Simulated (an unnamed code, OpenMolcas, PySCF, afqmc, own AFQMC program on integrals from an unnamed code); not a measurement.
# The cost of calculations on BH3O

BH3O (SMILES BO) has 5 atoms, and is taken here as neutral and with spin multiplicity 3, which need not be its ground state.

Neighbour distances: B–O 1.35 Å, O–H 0.96 Å, B–H 1.20 Å. Single points, computed with the unnamed code. Settings: STO-3G (13 functions); unrestricted. Each one ran with 1 thread of an Arm Neoverse V1.

| Method | Energy (hartree) | Correlation energy (hartree) | Wall time | Notes |
| --- | --- | --- | --- | --- |
| BLYP | −100.23695 | – | 1.3 s |  |
| PBE | −100.15499 | – | 1.3 s |  |
| r²SCAN | −100.23733 | – | 3.9 s |  |
| HF | −99.73200 | – | 0.12 s |  |
| HSE06 | −100.16229 | – | 1.9 s |  |
| PBE0 | −100.16745 | – | 1.4 s |  |
| ωB97M-V | −100.24846 | – | 18 s |  |
| B2PLYP | −100.10987 | – | 2.1 s | 2 frozen orbitals |
| MP2 | −99.78170 | −0.04970 | 0.10 s | 2 frozen orbitals |
| RPA@PBE | −99.88337 | −0.19224 | 1.6 s | 2 frozen orbitals |
| CCSD(T) | −99.80623 | −0.07422 | 0.20 s | 2 frozen orbitals |
| CCSDT | −99.80640 | −0.07440 | 0.76 s | 2 frozen orbitals |
| CCSDT(Q) | −99.80640 | −0.07440 | 0.97 s | 2 frozen orbitals |
| CCSDTQ | −99.80639 | −0.07439 | 33 s | 2 frozen orbitals |
| full CI | −99.80639 | – | 1.9 s | 2 frozen orbitals |

No ratio to PBE is drawn for the higher levels, because of different settings or searches for a lower state. CCSDTQ lies 0.16 millihartree below CCSD(T). The T1 diagnostic reaches 0.050, so coupled cluster is less dependable here than usual.

Neighbour distances: B–O 1.35 Å, O–H 0.96 Å, B–H 1.20 Å. Single point, run with afqmc (an in-house AFQMC program). Settings: cc-pVDZ (43 functions); unrestricted; 12 correlated electrons; integrals made beforehand. AFQMC/HF (phaseless, with the HF trial state; statistical error 2.80 millihartree) result: energy −101.40026 hartree.

Neighbour distances: B–O 1.35 Å, O–H 0.96 Å, B–H 1.20 Å. Single points, run with PySCF 2.14.0. Settings: STO-6G (13 functions); unrestricted. Hardware for each run: 1 thread of an Arm Neoverse V1.

| Method | Energy (hartree) | Correlation energy (hartree) | Dipole (D) | Notes |
| --- | --- | --- | --- | --- |
| PBE | −101.13389 | – | 2.15 |  |
| r²SCAN | −101.21909 | – | 2.16 |  |
| B3LYP | −101.26110 | – | 2.22 |  |
| B2PLYP | −101.08738 | – | – | 2 frozen orbitals |
| MP2 | −100.74193 | −0.06070 | – | 2 frozen orbitals |
| CISD | −100.76955 | −0.08831 | – | 2 frozen orbitals |
| CCSD(T) | −100.77667 | −0.09544 | – | 2 frozen orbitals |
| CCSDT | −100.77755 | −0.09632 | – | 2 frozen orbitals |

CCSDT lies 0.88 millihartree below CCSD(T). The T1 diagnostic reaches 0.061, so coupled cluster is less dependable here than usual.

Another geometry was used too. Neighbour distances: B–O 1.33 Å, O–H 0.96 Å, B–H 1.17 to 1.18 Å. Single points, run with OpenMolcas 26.06. Settings: STO-3G (13 functions). Hardware for each run: 1 thread of an AMD EPYC 7R43 (Zen 3).

| Method | Energy (hartree) | Dipole (D) | Notes |
| --- | --- | --- | --- |
| PBE | −100.15265 | 2.26 | unrestricted |
| r²SCAN | −100.23547 | 2.28 | unrestricted |
| HF | −99.72277 | 5.03 | unrestricted |
| B3LYP | −100.27830 | 2.33 | unrestricted |
| CCSD(T) | −99.80275 | – | 2 frozen orbitals; restricted open-shell |

The AFQMC/HF/cc-pVDZ run was launched with `afqmc ham --method phaseless --trial hf --walkers 120 --populations 1 --least-time 40 --time-step 0.005 --steps-per-block 20 --equilibration-blocks 112 --max-blocks 600 --target-error 0.00126 --factor-cut 1e-05 --start spin_pure --seed 8944 --taylor-order 6`.

Each time is the wall time of a single run on a host shared with other jobs, which makes it rough. The unnamed code was a development build of December 2026, and later builds may differ in speed. Unless noted, its times include a search for a lower state from other starts. Results belong to these settings; their convergence is not shown here.
